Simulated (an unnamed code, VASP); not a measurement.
# What r²SCAN cost for RhAsBr6

The system is a crystal of composition RhAsBr6. A relaxation of cell and atoms at the r²SCAN+rVV10 level (8 atoms, 4×4×4 k mesh) finished in 2.0 min in the unnamed code, on 4 threads of an Intel Xeon at 2.5 GHz (Skylake/Cascade Lake).

Starting cell: 8 atoms, space group R-3, edges of 6.874 Å, angles of 54.7°, 25.18 Å³ per atom. Relaxation of cell and atoms, computed with the unnamed code. Further output: fields on a grid. Settings: plane waves to 500 eV with PAW; a 4×4×4 k mesh; no spin polarisation. r²SCAN+rVV10 took 2.0 min on 4 threads of an Intel Xeon at 2.5 GHz (Skylake/Cascade Lake). Result: relaxed volume 25.59 Å³/atom, gap 0.74 eV.

The cell is the same as at the start above. Single point with forces and stress, run with VASP 6.6.1. Settings: plane waves to 500 eV with PAW (As, Br, Rh_pv); a 4×4×4 k mesh; no spin polarisation; PBEsol with 1 MPI rank on an AMD EPYC (Zen 5). Result: gap 0.47 eV, pressure 0.0 GPa.

The r²SCAN+rVV10 run was launched with `dft run input.yaml --threads 4 --pin off --max-ram 4608MiB --backend cpu --events-out ev --progress --plain --runs-dir out`.

Each time is the wall time of a single run on a shared host, where other jobs can slow it. The unnamed code was a development build of December 2026, and later builds may differ in speed. Gaps are read on the k mesh, which can miss the band edges. The results hold for the settings shown, and need not be converged.
